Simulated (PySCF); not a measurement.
# C6H6F2N2: results and run times by method

C6H6F2N2 (SMILES Cc1cnc(C(F)F)cn1) has 16 atoms, and is taken here as neutral and with spin multiplicity 1. An NMR calculation at the ωB97X-D/pcSseg-1 level (200 basis functions) needed 37 s in PySCF, on 1 thread of an Arm Neoverse V1. Every run below took under a minute.

Neighbour distances: C–F 1.36 Å, C–N 1.32 to 1.33 Å, C–C 1.39 to 1.51 Å, C–H 1.08 to 1.10 Å. NMR calculation, run with PySCF 2.14.0 (with in-house routines). Settings: pcSseg-1 (200 functions); density fitting; continuum solvent, methanol. ωB97X-D took 37 s on 1 thread of an Arm Neoverse V1. Result: mean C shielding 58.4 ppm, mean H shielding 26.04 ppm, HOMO–LUMO gap 9.67 eV.

Another geometry was used too. Neighbour distances: C–F 1.35 Å, C–N 1.33 Å, C–C 1.39 to 1.51 Å, C–H 1.08 to 1.10 Å. NMR calculation, computed with PySCF 2.14.0 (with in-house routines). Settings: 6-31G* (152 functions); density fitting. OLYP took 35 s on 1 thread of an Arm Neoverse V1. Result: mean C shielding 77.6 ppm, mean H shielding 27.07 ppm, HOMO–LUMO gap 3.49 eV.

Times are wall-clock times, each measured once on a host shared with other jobs, which makes it rough. Results belong to these settings; their convergence is not shown here.
